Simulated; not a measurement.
# How long does PBE0 take for CH8B2Si?

CH8B2Si has 12 atoms, and is taken here as neutral and with spin multiplicity 1. A geometry optimisation at the PBE0-D4/def2-TZVP level (178 basis functions) needed 46 s, on 2 threads of an Intel Xeon at 2.7 GHz.

Neighbour distances at the start include: B–Si 1.99 Å, B–C 1.53 Å, B–B 1.66 Å, Si–H 1.41 to 1.52 Å. Geometry optimisation, run with an electronic-structure code. Settings: 6-31G (56 functions). B3LYP-D4 took 75 s on 1 thread of an Arm Neoverse V2. Result: energy −382.03192 hartree, dipole 3.54 D.

Neighbour distances at the start include: B–Si 2.12 Å, B–C 1.53 Å, B–B 1.56 Å, Si–H 1.51 Å. Geometry optimisation, run with an electronic-structure code. Settings: def2-TZVP (178 functions). PBE0-D4 took 46 s on 2 threads of an Intel Xeon at 2.7 GHz. Result: energy −381.84939 hartree, dipole 2.96 D.

The PBE0-D4/def2-TZVP run was launched with `dft run in.yaml --threads 2 --pin off --events-out ev --progress --plain --max-ram 4352MiB`.

Times are wall-clock times, each measured once on a shared host, where other jobs can slow it. The program was a development build of December 2026, and later builds may differ in speed. Unless noted, its times include a search for a lower state from other starts. The results hold for the settings shown, and need not be converged.
